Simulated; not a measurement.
# Si31AsH at 3 levels of theory: results, times and hardware

The system is a supercell of composition Si31AsH with a charge of +1 per cell. A run at the HSE06 level (33 atoms, 1×1×1 shifted k mesh) finished in 27 s, on 8 threads of an Intel Xeon 6975P-C (Granite Rapids), building on an earlier run. Every run below took under a minute.

Cell: 33 atoms, edges of 9.474 Å, angles of 109.5°, 19.84 Å³ per atom. Single points with forces, run with an electronic-structure code. Settings: a 1×1×1 shifted k mesh; spin-polarised; total moment held. Hardware for each run: 8 threads of an Intel Xeon 6975P-C (Granite Rapids).
- PBE (plane waves to 550 eV with PAW (an earlier set)): 3.8 s; gap 0.32 eV, largest force 0.033 eV/Å, net moment 1.00 μB
- r²SCAN (plane waves to 500 eV with PAW (an earlier set)): 8.3 s; gap 0.57 eV, largest force 0.122 eV/Å, net moment 1.00 μB
- HSE06 (plane waves to 420 eV with PAW (an earlier set); started from an earlier run; also populations, field gradients and analysis of states): 27 s; largest force 0.087 eV/Å

No ratio to PBE is drawn for r²SCAN or HSE06, since the runs differ in settings. At one k point in this cell, the results of HSE06 may be off.

The HSE06 run was launched with `dft run input.yaml --threads 8 --pin off --max-ram 18841MiB --backend cpu --events-out ev --progress --plain --runs-dir out`.

Each time is the wall time of a single run on a shared host, where other jobs can slow it. The times of the program are those of a development build of December 2026. With spin, its times can include a search for a lower state. Gaps lie between the cell's highest filled and lowest empty level on the k mesh. The 1×1×1 mesh is coarse, and a denser one would cost more. The results hold for the settings shown, and need not be converged.
